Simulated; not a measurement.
# Timings for C3H8BrGaO: HF and r²SCAN

C3H8BrGaO has 14 atoms, and is taken here as neutral and with spin multiplicity 1. A run at the r²SCAN-D4/def2-SVP level (160 basis functions) finished in 16 s, on 2 threads of an AMD EPYC (Zen 3). Every run below took under a minute.

Neighbour distances include: Ga–Br 2.79 Å, C–Br 1.98 Å, Ga–O 1.72 Å, Ga–C 2.02 to 2.05 Å. Single points, computed with an electronic-structure code. Each run used 2 threads of an AMD EPYC (Zen 3).

| Method | Basis | Energy (hartree) | HOMO–LUMO gap (eV) | Wall time | Notes |
| --- | --- | --- | --- | --- | --- |
| r²SCAN-D4 | def2-SVP (160 functions) | −4692.54304 | 4.73 | 16 s | no search from other starts |
| HF | STO-3G (64 functions) | −4636.28204 | – | 5.4 s |  |

No ratio is drawn from the two times, since the runs differ in settings.

The r²SCAN-D4/def2-SVP run was launched with `dft run input.yaml --threads 2 --pin off --max-ram 5220MiB --events-out events.jsonl --progress --plain --runs-dir runs`.

Each time is the wall time of a single run on a host shared with other jobs, which makes it rough. The program was a development build of December 2026, and later builds may differ in speed. Unless noted, its times include a search for a lower state from other starts. Results belong to these settings; their convergence is not shown here.
